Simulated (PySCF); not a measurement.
# The cost of calculations on BGeSi2H9O2

BGeSi2H9O2 (SMILES OB(O)[SiH]([SiH3])[GeH3]) has 15 atoms, and is taken here as neutral and with spin multiplicity 1. An NMR calculation at the PBE0/pcSseg-1 level (185 basis functions) took 49 s in PySCF, on 1 thread of an Arm Neoverse N1.

Neighbour distances include: Ge–Si 2.38 Å, Si–Si 2.34 Å, B–Si 2.03 Å, B–O 1.36 Å. NMR calculations, computed with PySCF 2.14.0 (with in-house routines). Settings: pcSseg-1 (185 functions); density fitting. Each run used 1 thread of an Arm Neoverse N1.

| Method | Mean H shielding (ppm) | HOMO–LUMO gap (eV) | Wall time | Notes |
| --- | --- | --- | --- | --- |
| CAM-B3LYP | 27.83 | 9.74 | 66 s |  |
| PBE0 | 27.58 | 7.49 | 49 s | continuum solvent, benzene |

No ratio is drawn from the two times, since the runs differ in settings.

Each time is the wall time of a single run on a host shared with other jobs, which makes it rough. Results belong to these settings; their convergence is not shown here.
